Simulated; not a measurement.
# BeAg2SnSe4: results and run times by method

The system is a crystal of composition BeAg2SnSe4. A run at the r²SCAN level (8 atoms, 6×6×6 k mesh) needed 68 s, on 2 threads of an Arm Neoverse V1. Every run below took under five minutes.

Cell: 8 atoms, space group I-4, edges of 6.917 Å, angles of 128.7°, 128.7° and 75.5°, 24.51 Å³ per atom. Single points with forces, stress and bands on a path, computed with an electronic-structure code. Settings: a 6×6×6 k mesh; no spin polarisation. Each run used 2 threads of an Arm Neoverse V1.

| Method | Basis | Gap (eV) | Pressure (GPa) | Largest force (eV/Å) | Wall time |
| --- | --- | --- | --- | --- | --- |
| PBE | PAW, 420 eV | 0.48 | 1.5 | 0.240 | 34 s |
| r²SCAN | PAW, 500 eV | 0.87 | 0.0 | 0.004 | 68 s |

No cost ratio is given, since the runs differ in settings.

Starting cell: 8 atoms, space group I-4, edges of 6.890 Å, angles of 129.4°, 129.4° and 74.4°, 23.80 Å³ per atom. Relaxation of cell and atoms, run with an electronic-structure code. Settings: plane waves to 500 eV with PAW; a 6×6×6 k mesh; no spin polarisation. r²SCAN+rVV10 took 2.5 min on 4 threads of an Arm Neoverse V1. Result: relaxed volume 24.12 Å³/atom, gap 0.87 eV.

The r²SCAN run was launched with `dft run input.yaml --threads 2 --pin off --max-ram 3686MiB --backend cpu --events-out ev --progress --plain --runs-dir out`.

Times are wall-clock times, each measured once on a shared host, where other jobs can slow it. The times of the program are those of a development build of December 2026. Gaps are read on the k mesh, which can miss the band edges. Results belong to these settings; their convergence is not shown here.
